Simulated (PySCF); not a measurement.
# C6H6O3 at 2 levels of theory: results, times and hardware

C6H6O3 (SMILES CCC(=O)C#CC(=O)O) has 15 atoms, and is taken here as neutral and with spin multiplicity 1. An NMR calculation at the PBE0/pcSseg-1 level (183 basis functions) needed 23 s in PySCF, on 1 thread of an Arm Neoverse V1. Every run below took under a minute.

Neighbour distances: C–O 1.20 to 1.33 Å, C–C 1.21 to 1.51 Å, O–H 0.97 Å, C–H 1.10 to 1.11 Å. NMR calculations, computed with PySCF 2.14.0 (with in-house routines). Settings: pcSseg-1 (183 functions); density fitting. Each one ran with 1 thread of an Arm Neoverse V1.

| Method | Mean C shielding (ppm) | Mean H shielding (ppm) | HOMO–LUMO gap (eV) | Wall time |
| --- | --- | --- | --- | --- |
| BP86 | 86.3 | 28.87 | 3.52 | 34 s |
| PBE0 | 90.0 | 28.85 | 6.17 | 23 s |

With matching settings and hardware, PBE0 took about 0.69 times as long as BP86. A ratio under one can come from fewer iterations or a quieter host.

Times are wall-clock times, each measured once on a host shared with other jobs, which makes it rough. The results hold for the settings shown, and need not be converged.
